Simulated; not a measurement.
# Si2H4OF: results and run times by method

Si2H4OF (SMILES F[SiH2]O[SiH2-]) has 8 atoms, and is taken here with a charge of −1 and with spin multiplicity 1. A run at the CCSD(T)/def2-SVPD level (126 basis functions) finished in 5.4 s, on 2 threads of an Intel Xeon 6975P-C (Granite Rapids).

Neighbour distances: Si–F 1.67 Å, Si–O 1.62 to 1.83 Å, Si–H 1.49 to 1.56 Å. Single points, run with an electronic-structure code. Each run used 2 threads of an Intel Xeon 6975P-C (Granite Rapids).
- PBE0 (def2-TZVPD, 202 functions; also forces): 3.3 s; energy −756.28159 hartree, HOMO–LUMO gap 4.33 eV
- MP2 (def2-TZVPPD, 244 functions; 12 frozen orbitals): 3.3 s; energy −755.48518 hartree, correlation energy −0.75435 hartree
- CCSD(T) (def2-SVPD, 126 functions; 12 frozen orbitals): 5.4 s; energy −754.97736 hartree, correlation energy −0.66948 hartree

No ratio to PBE0/def2-TZVPD is drawn for MP2/def2-TZVPPD or CCSD(T)/def2-SVPD, since the runs differ in settings.

Another geometry was used too. Neighbour distances: Si–F 1.64 Å, Si–O 1.55 to 1.78 Å, Si–H 1.47 to 1.51 Å. Single point, computed with an electronic-structure code. Settings: def2-SVPD (126 functions); no search from other starts. r²SCAN-D4 took 1.0 s on 2 threads of an Intel Xeon 6975P-C (Granite Rapids). Result: energy −756.15226 hartree, HOMO–LUMO gap 3.36 eV.

The highest filled level lies above zero in at least one run, where the extra charge is then held only by the finite basis.

The CCSD(T)/def2-SVPD run was launched with `dft run input.yaml --threads 2 --pin off --max-ram 4350MiB --events-out events.jsonl --progress --plain --runs-dir runs`.

Each time is the wall time of a single run on a host shared with other jobs, which makes it rough. The program was a development build of December 2026, and later builds may differ in speed. Unless noted, its times include a search for a lower state from other starts. Results belong to these settings; their convergence is not shown here.
